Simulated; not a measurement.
How long does PBE0 take for C18H15N5?

C18H15N5 has 38 atoms, and is taken here with a charge of −1 and with spin multiplicity 2. A run at the PBE0-D4/def2-TZVP level (803 basis functions) needed 16 s, on one NVIDIA H100 GPU and 2 threads of an AMD EPYC 7R13 (Zen 3). Every run below took under a minute.

Neighbour distances: C–N 1.16 to 1.45 Å, C–C 1.39 to 1.48 Å, C–H 1.09 to 1.11 Å. Single points, run with an electronic-structure code. Settings: def2-TZVP (803 functions); unrestricted; no search from other starts; density fitting. Each run used one NVIDIA H100 GPU and 2 threads of an AMD EPYC 7R13 (Zen 3).

Method   Energy (hartree)  Wall time  Notes
PBE-D4   −967.93613        10 s       started from an earlier run
PBE0-D4  −967.97494        16 s

No cost ratio is given, since the runs differ in settings. The highest filled level lies above zero in at least one run, where the extra charge is then held only by the finite basis.

The PBE0-D4 run was launched with:
    dft run in.yaml --threads 2 --pin off --events-out ev --progress --plain --max-ram 32768MiB --backend cuda --devices 0, --max-vram 18GiB

Times are wall-clock times, each measured once on a shared host, where other jobs can slow it. Other jobs may have used the GPU too. The program was a development build of December 2026, and later builds may differ in speed. Results belong to these settings; their convergence is not shown here.
